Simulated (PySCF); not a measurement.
# The cost of calculations on Si2AsH5F2

Si2AsH5F2 (SMILES F[SiH2][AsH][SiH2]F) has 10 atoms, and is taken here as neutral and with spin multiplicity 1. An NMR calculation at the PBE0/pcSseg-1 level (148 basis functions) finished in 19 s in PySCF, on 1 thread of an Arm Neoverse V1.

Neighbour distances: Si–As 2.32 Å, Si–F 1.62 Å, As–H 1.51 Å, Si–H 1.46 Å. NMR calculations with field gradients, computed with PySCF 2.14.0 (with in-house routines). Settings: density fitting. Each run used 1 thread of an Arm Neoverse V1.
- PBE0 (pcSseg-1, 148 functions; also fields on a grid): 19 s; mean H shielding 26.66 ppm, HOMO–LUMO gap 7.07 eV
- WP04 (cc-pVDZ, 116 functions; continuum solvent, benzene): 12 s; mean H shielding 27.73 ppm, HOMO–LUMO gap 6.41 eV

No cost ratio is given, since the runs differ in settings.

Each time is the wall time of a single run on a host shared with other jobs, which makes it rough. Results belong to these settings; their convergence is not shown here.
